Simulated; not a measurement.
# Timings for HgSe: PBE, HSE06 and more

The system is a crystal of composition HgSe. A run at the HSE06 level (4 atoms, 6×6×2 k mesh) needed 36 s, on 4 threads of an Arm Neoverse V1.

Cell: 4 atoms, space group P6_3mc, edges of 4.372, 4.372 and 7.153 Å, angles of 90°, 90° and 120°, 29.60 Å³ per atom. Single points with forces and stress, computed with an electronic-structure code. Settings: no spin polarisation.
- PBE (plane waves to 420 eV with PAW; 6×6×4 mesh; also bands on a path): 13 s on 2 threads of an Intel Xeon Platinum 8259CL (Cascade Lake); no gap, pressure 1.7 GPa
- r²SCAN (plane waves to 500 eV with PAW; 6×6×4 mesh; also bands on a path): 13 s on 2 threads of an Intel Xeon Platinum 8259CL (Cascade Lake); no gap, pressure 0.0 GPa
- HSE06 (plane waves to 420 eV with PAW; 6×6×2 mesh): 36 s on 4 threads of an Arm Neoverse V1; no gap, pressure −0.2 GPa

No ratio to PBE is drawn for r²SCAN or HSE06, since the runs differ in hardware or settings.

The starting cell is the same as above. Relaxation of cell and atoms, computed with an electronic-structure code. Further output: fields on a grid. Settings: plane waves to 420 eV with PAW; a 6×6×2 k mesh; no spin polarisation. HSE06 took 5.2 min on 2 threads of an Intel Xeon Platinum 8259CL (Cascade Lake). Result: relaxed volume 29.51 Å³/atom, no gap.

Starting cell: 4 atoms, space group P6_3mc, edges of 4.426, 4.426 and 7.240 Å, angles of 90°, 90° and 120°, 30.71 Å³ per atom. Relaxations of cell and atoms, computed with an electronic-structure code. Settings: a 6×6×4 k mesh; no spin polarisation. Each run used 2 threads of an Intel Xeon Platinum 8259CL (Cascade Lake).
- PBEsol (plane waves to 420 eV with PAW): 34 s; relaxed volume 28.88 Å³/atom, no gap
- r²SCAN (plane waves to 500 eV with PAW; also fields on a grid): 46 s; relaxed volume 29.60 Å³/atom, no gap

No ratio is drawn from the two times, since the runs differ in settings.

The HSE06 (single point) run was launched with `dft run input.yaml --threads 4 --pin off --max-ram 3686MiB --backend cpu --events-out ev --progress --plain --runs-dir out`.

Each time is the wall time of a single run on a host shared with other jobs, which makes it rough. The times of the program are those of a development build of December 2026. Results belong to these settings; their convergence is not shown here.
